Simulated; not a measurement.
Timings for CH2SSn: HF and r²SCAN

CH2SSn has 5 atoms, and is taken here with a charge of −1 and with spin multiplicity 2. A run at the r²SCAN-D4/def2-SVPD level (95 basis functions) took 14 s, on 2 threads of an AMD EPYC (Zen 3).

Neighbour distances: Sn–C 1.95 Å, C–S 1.63 Å. No bond of normal length joins CSSn, H and H, which come within 0.79 Å. Single points, computed with an electronic-structure code. Settings: unrestricted. Each one ran with 2 threads of an AMD EPYC (Zen 3).

Method     Basis                     Energy (hartree)  Wall time  Notes
r²SCAN-D4  def2-SVPD (95 functions)  −651.64087        14 s       no search from other starts; core potential
HF         STO-3G (43 functions)     −6394.74992       29 s

No ratio is drawn from the two times, since the runs differ in settings. ⟨S²⟩ of the unrestricted determinant reaches 1.79, against 0.75 for a pure spin state.

The r²SCAN-D4/def2-SVPD run was launched with:
    dft run input.yaml --threads 2 --pin off --max-ram 4350MiB --events-out events.jsonl --progress --plain --runs-dir runs

Each time is the wall time of a single run on a host shared with other jobs, which makes it rough. The times of the program are those of a development build of December 2026. Unless noted, its times include a search for a lower state from other starts. Results belong to these settings; their convergence is not shown here.
